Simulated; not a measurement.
# PtSn2 at 3 levels of theory: results, times and hardware

PtSn2 has 3 atoms, and is taken here with a charge of +1 and with spin multiplicity 2. A run at the PBE0-D4/def2-TZVP level (140 basis functions) took 3.8 s, on 4 threads of an Arm Neoverse V1, building on an earlier run. Every run below took under ten seconds.

Neighbour distances: Pt–Sn 2.53 Å, Sn–Sn 2.93 Å. Single points, computed with an electronic-structure code. Settings: def2-TZVP (140 functions); unrestricted; no search from other starts; core potential; started from an earlier run. Each run used 4 threads of an Arm Neoverse V1.
- PBE-D4: 2.5 s; energy −547.84873 hartree
- r²SCAN-D4: 6.5 s; energy −548.00044 hartree
- PBE0-D4: 3.8 s; energy −547.78935 hartree

No ratio to PBE-D4 is drawn for r²SCAN-D4 or PBE0-D4, because of a start from an earlier run.

The PBE0-D4 run was launched with `dft run in.yaml --threads 4 --pin off --events-out ev --progress --plain --max-ram 3916MiB`.

Each time is the wall time of a single run on a shared host, where other jobs can slow it. The program was a development build of December 2026, and later builds may differ in speed. The results hold for the settings shown, and need not be converged.
